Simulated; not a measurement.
# The cost of calculations on C4H10O2

C4H10O2 (SMILES CC(O)CCO) has 16 atoms, and is taken here as neutral and with spin multiplicity 3, which need not be its ground state. A run at the PBE0-DH/cc-pVTZ level (320 basis functions) finished in 17 s, on one NVIDIA H100 GPU and 2 threads of an AMD EPYC 7R13 (Zen 3).

Neighbour distances: C–O 1.41 to 1.42 Å, C–C 1.52 Å, O–H 0.96 Å, C–H 1.09 to 1.10 Å. Single points with forces, run with an electronic-structure code. Settings: unrestricted. Each run used one NVIDIA H100 GPU and 2 threads of an AMD EPYC 7R13 (Zen 3).

| Method | Basis | Energy (hartree) | Dipole (D) | Wall time | Notes |
| --- | --- | --- | --- | --- | --- |
| B3LYP | ANO-RCC-VTZP (320 functions) | −308.97270 | 6.78 | 62 s |  |
| PBE0-DH | cc-pVTZ (320 functions) | −308.39730 | – | 17 s | 6 frozen orbitals |

No ratio is drawn from the two times, since the runs differ in settings.

The PBE0-DH/cc-pVTZ run was launched with `dft run in.yaml --threads 2 --pin off --events-out ev --progress --plain --max-ram 22528MiB --backend cuda --devices 0, --max-vram 18GiB`.

Each time is the wall time of a single run on a shared host, where other jobs can slow it. Other jobs may have used the GPU too. The program was a development build of December 2026, and later builds may differ in speed. Unless noted, its times include a search for a lower state from other starts. Results belong to these settings; their convergence is not shown here.
